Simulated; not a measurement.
# Timings for Sn18Ge14: PBEsol and HSE06

The system is an interface cell of composition Sn18Ge14. A run at the HSE06+SOC level (32 atoms, 4×3×1 k mesh) took 4.5 min, on one NVIDIA GB200 GPU and 8 threads of an Arm Neoverse V2.

Cell: 32 atoms, edges of 4.013, 5.676 and 38.863 Å, angles of 90°. Single point with forces, populations and analysis of states, computed with an electronic-structure code. Settings: plane waves to 420 eV with PAW; a 4×3×1 k mesh; noncollinear spin. HSE06+SOC took 4.5 min on one NVIDIA GB200 GPU and 8 threads of an Arm Neoverse V2. Result: no gap, largest force 0.079 eV/Å.

Another structure of this composition, at the start: 32 atoms, edges of 4.013, 5.676 and 36.917 Å, angles of 90°. Relaxation of the atoms and part of the cell, run with an electronic-structure code. Further output: populations. Settings: plane waves to 420 eV with PAW; a 6×4×1 k mesh; no spin polarisation. PBEsol took 14 s on one NVIDIA GB200 GPU and 8 threads of an Arm Neoverse V2. Result: no gap.

The HSE06+SOC run was launched with `dft run in.yaml --threads 8 --pin off --max-ram 118750MiB --runs-dir r --events-out ev --progress --plain --backend cuda --devices 0, --max-vram 170GiB`.

Times are wall-clock times, each measured once on a host shared with other jobs, which makes it rough. Other jobs may have used the GPU too. The program was a development build of December 2026, and later builds may differ in speed. With spin, its times can include a search for a lower state. The results hold for the settings shown, and need not be converged.
